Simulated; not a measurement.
# What r²SCAN and PBE0 cost for GeN3H6Cl

GeN3H6Cl (SMILES [NH2][Ge]([NH2])([NH2])[Cl]) has 11 atoms, and is taken here as neutral and with spin multiplicity 3, which need not be its ground state. A run at the PBE0/def2-SVPD level (173 basis functions) finished in 13 s, on 2 threads of an AMD EPYC 9R45 (Zen 5).

Neighbour distances: Ge–Cl 2.18 Å, Ge–N 1.80 to 1.82 Å, N–H 1.02 Å. Single point, computed with an electronic-structure code. Settings: def2-SVPD (173 functions); unrestricted. PBE0 took 13 s on 2 threads of an AMD EPYC 9R45 (Zen 5). Result: energy −2703.85877 hartree.

Another geometry was used too. Neighbour distances: Ge–Cl 2.09 Å, Ge–N 1.80 to 1.83 Å, N–H 1.01 Å. Single point, computed with an electronic-structure code. Settings: def2-SVP (122 functions); unrestricted; no search from other starts. r²SCAN-D4 took 2.5 s on 2 threads of an AMD EPYC 9R45 (Zen 5). Result: energy −2704.29204 hartree.

The PBE0/def2-SVPD run was launched with `dft run input.yaml --threads 2 --pin off --max-ram 5220MiB --events-out events.jsonl --progress --plain --runs-dir runs`.

Times are wall-clock times, each measured once on a host shared with other jobs, which makes it rough. The program was a development build of December 2026, and later builds may differ in speed. Unless noted, its times include a search for a lower state from other starts. The results hold for the settings shown, and need not be converged.
